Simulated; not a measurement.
# How long does r²SCAN take for KLaF4?

The system is a crystal of composition KLaF4. A relaxation of cell and atoms at the r²SCAN+rVV10 level (6 atoms, 6×6×6 k mesh) finished in 99 s, on 2 threads of an AMD EPYC 7R13 (Zen 3).

Starting cell: 6 atoms, space group I-42m, edges of 5.165 Å, angles of 101°, 113.9° and 113.8°, 17.39 Å³ per atom. Relaxation of cell and atoms, computed with an electronic-structure code. Further output: fields on a grid. Settings: plane waves to 500 eV with PAW; a 6×6×6 k mesh; no spin polarisation. r²SCAN+rVV10 took 99 s on 2 threads of an AMD EPYC 7R13 (Zen 3). Result: relaxed volume 16.65 Å³/atom, gap 6.24 eV.

Starting cell: 6 atoms, space group I222, edges of 5.440 Å, angles of 128.6°, 122.7° and 80.5°, 17.02 Å³ per atom. Relaxation of cell and atoms, computed with an electronic-structure code. Settings: plane waves to 420 eV with PAW; a 6×6×6 k mesh; no spin polarisation. PBEsol took 2.3 min on 2 threads of an AMD EPYC 7R13 (Zen 3). Result: relaxed volume 17.39 Å³/atom, gap 6.09 eV.

The r²SCAN+rVV10 run was launched with `dft run input.yaml --threads 2 --pin off --max-ram 20275MiB --backend cpu --events-out ev --progress --plain --runs-dir out`.

Each time is the wall time of a single run on a host shared with other jobs, which makes it rough. The times of the program are those of a development build of December 2026. Gaps are read on the k mesh, which can miss the band edges. Results belong to these settings; their convergence is not shown here.
